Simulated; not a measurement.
# The cost of calculations on CH4OSiTe

CH4OSiTe has 8 atoms, and is taken here as neutral and with spin multiplicity 1. A run at the r²SCAN-D4/def2-SVP level (92 basis functions) took 1.5 s, on 1 thread of an Intel Xeon 6975P-C (Granite Rapids).

Neighbour distances include: Si–Te 2.83 Å, Te–O 2.06 Å, C–Te 2.16 Å, Si–O 1.63 Å. Single points, run with an electronic-structure code. Each run used 1 thread of an Intel Xeon 6975P-C (Granite Rapids).
- r²SCAN-D4 (def2-SVP, 92 functions; no search from other starts; core potential): 1.5 s; energy −673.07635 hartree
- HF (STO-3G, 50 functions): 0.44 s; energy −6946.30560 hartree

No cost ratio is given, since the runs differ in settings.

The r²SCAN-D4/def2-SVP run was launched with `dft run input.yaml --threads 1 --pin off --max-ram 2610MiB --events-out events.jsonl --progress --plain --runs-dir runs`.

Times are wall-clock times, each measured once on a shared host, where other jobs can slow it. The times of the program are those of a development build of December 2026. Unless noted, its times include a search for a lower state from other starts. The results hold for the settings shown, and need not be converged.
